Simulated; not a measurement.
# Timings for PdP2Cl2F6: PBE, PBE0 and more

PdP2Cl2F6 has 11 atoms, and is taken here with a charge of +1 and with spin multiplicity 2. A run at the PBE0-D4/def2-TZVP level (374 basis functions) needed 69 s, on 6 threads of an Intel Xeon at 2.5 GHz. Every run below took under five minutes.

Neighbour distances: Pd–Cl 2.31 Å, Pd–P 2.24 Å, P–F 1.57 Å. Single points, run with an electronic-structure code. Settings: def2-TZVP (374 functions); unrestricted; no search from other starts; core potential. Each run used 6 threads of an Intel Xeon at 2.5 GHz.

| Method | Energy (hartree) | Wall time | Notes |
| --- | --- | --- | --- |
| PBE-D4 | −2329.21610 | 15 s | started from an earlier run |
| r²SCAN-D4 | −2330.12096 | 40 s | started from an earlier run |
| PBE0-D4 | −2329.26313 | 69 s |  |

No ratio to PBE-D4 is drawn for r²SCAN-D4 or PBE0-D4, because of different settings or a start from an earlier run.

The PBE0-D4 run was launched with `dft run in.yaml --threads 6 --pin off --events-out ev --progress --plain --max-ram 7833MiB`.

Each time is the wall time of a single run on a shared host, where other jobs can slow it. The times of the program are those of a development build of December 2026. Results belong to these settings; their convergence is not shown here.
